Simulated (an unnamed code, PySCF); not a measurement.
# Timings for C4H9B: PBE, CCSD(T) and more

C4H9B (SMILES BC(=C)CC) has 14 atoms, and is taken here as neutral and with spin multiplicity 1. A run at the CCSD(T)/def2-TZVPP level (281 basis functions) finished in 3.5 min in the unnamed code, on 4 threads of an Arm Neoverse V1.

Neighbour distances: C–C 1.34 to 1.52 Å, B–C 1.54 Å, C–H 1.08 to 1.10 Å, B–H 1.20 Å. Single points, computed with the unnamed code. Each run used 4 threads of an Arm Neoverse V1.

| Method | Basis | Energy (hartree) | Correlation energy (hartree) | HOMO–LUMO gap (eV) | Dipole (D) | Wall time | Notes |
| --- | --- | --- | --- | --- | --- | --- | --- |
| PBE-D4 | def2-TZVPP (281 functions) | −182.45003 | – | 3.98 | 1.27 | 2.8 s | also forces |
| r²SCAN-D4 | def2-TZVPP (281 functions) | −182.59526 | – | 4.41 | 1.22 | 5.5 s | also forces |
| PBE0-D4 | def2-TZVPP (281 functions) | −182.48523 | – | 5.99 | – | 3.1 s |  |
| ωB97M-V | def2-TZVPP (281 functions) | −182.60806 | – | 10.19 | 1.14 | 12 s | also forces |
| ωB97X-V | def2-TZVPP (281 functions) | −182.66467 | – | 10.45 | – | 8.5 s |  |
| B2PLYP | def2-TZVPP (281 functions) | −182.53605 | – | – | – | 6.5 s | 5 frozen orbitals |
| MP2 | def2-QZVPP (555 functions) | −182.26128 | −0.82472 | – | – | 39 s | 5 frozen orbitals |
| CCSD(T) | def2-TZVPP (281 functions) | −182.29282 | −0.86477 | – | – | 3.5 min | 5 frozen orbitals |

At the same numerical settings on the same kind of machine, r²SCAN-D4/def2-TZVPP took about 2.0 times as long as PBE-D4/def2-TZVPP, and ωB97M-V/def2-TZVPP about 4.4 times. No ratio to PBE-D4/def2-TZVPP is drawn for the other higher levels, since the runs differ in settings.

Another geometry was used too. Neighbour distances: C–C 1.35 to 1.53 Å, B–C 1.55 Å, C–H 1.09 to 1.10 Å, B–H 1.21 Å. NMR calculations, computed with PySCF 2.14.0 (with in-house routines). Settings: pcSseg-1 (130 functions); density fitting. Each run used 1 thread of an Arm Neoverse V1.

| Method | Mean C shielding (ppm) | Mean H shielding (ppm) | HOMO–LUMO gap (eV) |
| --- | --- | --- | --- |
| PBE | 83.4 | 27.26 | 3.98 |
| PBE0 | 88.5 | 27.37 | 5.99 |

The CCSD(T)/def2-TZVPP run was launched with `dft run in.yaml --threads 4 --pin off --events-out ev --progress --plain --max-ram 10444MiB`.

Times are wall-clock times, each measured once on a host shared with other jobs, which makes it rough. The times of the unnamed code are those of a development build of December 2026. Unless noted, its times include a search for a lower state from other starts. Results belong to these settings; their convergence is not shown here.
